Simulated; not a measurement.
# VN4H12Br2: results and run times by method

VN4H12Br2 has 19 atoms, and is taken here with a charge of +1 and with spin multiplicity 3, which need not be its ground state. A run at the RPA@PBE/def2-TZVP level (337 basis functions) finished in 50 s, on 4 threads of an AMD EPYC 7R43 (Zen 3), building on an earlier run. Every run below took under five minutes.

Neighbour distances: V–Br 2.41 Å, V–N 2.18 to 2.22 Å, N–H 1.02 to 1.03 Å. Single points, computed with an electronic-structure code. Settings: unrestricted; no search from other starts; started from an earlier run. Each one ran with 4 threads of an AMD EPYC 7R43 (Zen 3).

| Method | Basis | Energy (hartree) | Correlation energy (hartree) | Wall time | Notes |
| --- | --- | --- | --- | --- | --- |
| PBE-D4 | def2-TZVP (337 functions) | −6317.41895 | – | 20 s |  |
| r²SCAN-D4 | def2-TZVP (337 functions) | −6318.51287 | – | 44 s |  |
| HF | 6-31G (141 functions) | −6311.68125 | – | 14 s |  |
| B3LYP-D4 | def2-TZVP (337 functions) | −6318.79010 | – | 1.7 min |  |
| PBE0-D4 | def2-TZVP (337 functions) | −6317.62909 | – | 2.0 min | also forces |
| MP2 | def2-TZVP (337 functions) | −6314.46570 | −1.79747 | 73 s | 27 frozen orbitals |
| RPA@PBE | def2-TZVP (337 functions) | −6315.37475 | −2.86920 | 50 s | 27 frozen orbitals |

No ratio to PBE-D4/def2-TZVP is drawn for the higher levels, because of different settings or a start from an earlier run.

The RPA@PBE/def2-TZVP run was launched with `dft run in.yaml --threads 4 --pin off --events-out ev --progress --plain --max-ram 9574MiB`.

Times are wall-clock times, each measured once on a host shared with other jobs, which makes it rough. The times of the program are those of a development build of December 2026. The results hold for the settings shown, and need not be converged.
